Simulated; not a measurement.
# How long does HSE06 take for Zn32Se33?

The system is a supercell of composition Zn32Se33 with a charge of −1 per cell. A run at the HSE06 level (65 atoms, 1×1×1 shifted k mesh) needed 83 s, on one NVIDIA H100 GPU and 11 threads of an AMD EPYC 7R13 (Zen 3). Every run below took under five minutes.

Cell: 65 atoms, edges of 11.267 Å, angles of 90°, 22.00 Å³ per atom. Single point with forces, populations and analysis of states, run with an electronic-structure code. Settings: plane waves to 420 eV with PAW; a 1×1×1 shifted k mesh; spin-polarised; symmetry off. HSE06 took 83 s on one NVIDIA H100 GPU and 11 threads of an AMD EPYC 7R13 (Zen 3). Result: largest force 0.182 eV/Å.

At one k point in this cell, the results of HSE06 may be off.

Starting cell: 65 atoms, edges of 11.267 Å, angles of 90°, 22.00 Å³ per atom. Its atoms' positions may differ from those above. Relaxation of the atoms, computed with an electronic-structure code. Further output: populations. Settings: plane waves to 420 eV with PAW; a 1×1×1 shifted k mesh; spin-polarised; symmetry off. PBEsol took 17 s on one NVIDIA GB200 GPU and 8 threads of an Arm Neoverse V2. Result: no gap.

The HSE06 run was launched with `dft run in.yaml --threads 11 --pin off --max-ram 102600MiB --runs-dir r --events-out ev --progress --plain --backend cuda --devices 0, --max-vram 75GiB`.

Each time is the wall time of a single run on a shared host, where other jobs can slow it. Other jobs may have used the GPU too. The times of the program are those of a development build of December 2026. With spin, its times can include a search for a lower state. The 1×1×1 mesh is coarse, and a denser one would cost more. Some runs may not have reached the lowest state. Results belong to these settings; their convergence is not shown here.
